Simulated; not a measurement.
What PBE and CCSD(T) cost for C2H5Si2

C2H5Si2 has 9 atoms, and is taken here with a charge of +1 and with spin multiplicity 1. A run at the CCSD(T)/def2-TZVPP level (216 basis functions) needed 40 s, on 2 threads of an Intel Xeon Platinum 8488C (Sapphire Rapids).

Neighbour distances include: Si–Si 2.31 Å, Si–C 1.80 to 2.33 Å, C–C 1.36 Å, Si–H 1.47 to 1.49 Å. Single points, run with an electronic-structure code. Settings: def2-TZVPP (216 functions). Each run used 2 threads of an Intel Xeon Platinum 8488C (Sapphire Rapids).

Method     Energy (hartree)  Correlation energy (hartree)  HOMO–LUMO gap (eV)  Wall time  Notes
PBE-D4     −657.50988        –                             –                   1.9 s
r²SCAN-D4  −657.80610        –                             –                   3.0 s
B3LYP-D4   −657.96338        –                             –                   2.6 s
PBE0-D4    −657.57317        –                             5.72                2.7 s
ωB97M-V    −657.82771        –                             –                   7.0 s
CCSD(T)    −656.83702        −0.59072                      –                   40 s       12 frozen orbitals

On like hardware and at like settings, r²SCAN-D4 took about 1.6 times as long as PBE-D4, ωB97M-V about 3.8 times and CCSD(T) about 21 times.

The CCSD(T) run was launched with:
    dft run in.yaml --threads 2 --pin off --events-out ev --progress --plain --max-ram 4352MiB

Times are wall-clock times, each measured once on a shared host, where other jobs can slow it. The program was a development build of December 2026, and later builds may differ in speed. Unless noted, its times include a search for a lower state from other starts. The results hold for the settings shown, and need not be converged.
